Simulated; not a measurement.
# GeSiH3ClF2 at 4 levels of theory: results, times and hardware

GeSiH3ClF2 (SMILES F[SiH](F)[GeH2][Cl]) has 8 atoms, and is taken here as neutral and with spin multiplicity 1. A run at the CCSD(T)/def2-SVP level (111 basis functions) finished in 8.1 s, on 2 threads of an Intel Xeon 6975P-C (Granite Rapids). Every run below took under ten seconds.

Neighbour distances include: Ge–Cl 2.19 Å, Ge–Si 2.40 Å, Si–F 1.61 Å, Ge–H 1.55 Å. Single points, computed with an electronic-structure code. Hardware for each run: 2 threads of an Intel Xeon 6975P-C (Granite Rapids).

| Method | Basis | Energy (hartree) | Correlation energy (hartree) | HOMO–LUMO gap (eV) | Dipole (D) | Wall time | Notes |
| --- | --- | --- | --- | --- | --- | --- | --- |
| PBE0 | def2-TZVPD (250 functions) | −3027.74970 | – | 6.96 | 3.02 | 9.3 s | also forces |
| MP2 | def2-TZVPP (236 functions) | −3025.77826 | −1.05624 | – | – | 4.8 s | 21 frozen orbitals |
| CCSD(T) | def2-SVP (111 functions) | −3024.79247 | −0.86916 | – | – | 8.1 s | 21 frozen orbitals |

No ratio to PBE0/def2-TZVPD is drawn for MP2/def2-TZVPP or CCSD(T)/def2-SVP, since the runs differ in settings.

Another geometry was used too. Neighbour distances include: Ge–Cl 2.10 Å, Ge–Si 2.34 Å, Si–F 1.60 Å, Ge–H 1.52 Å. Single point, run with an electronic-structure code. Settings: def2-SVP (111 functions); no search from other starts. r²SCAN-D4 took 1.5 s on 2 threads of an Intel Xeon 6975P-C (Granite Rapids). Result: energy −3027.53836 hartree, HOMO–LUMO gap 5.78 eV.

The CCSD(T)/def2-SVP run was launched with `dft run input.yaml --threads 2 --pin off --max-ram 4350MiB --events-out events.jsonl --progress --plain --runs-dir runs`.

Times are wall-clock times, each measured once on a shared host, where other jobs can slow it. The times of the program are those of a development build of December 2026. Unless noted, its times include a search for a lower state from other starts. Results belong to these settings; their convergence is not shown here.
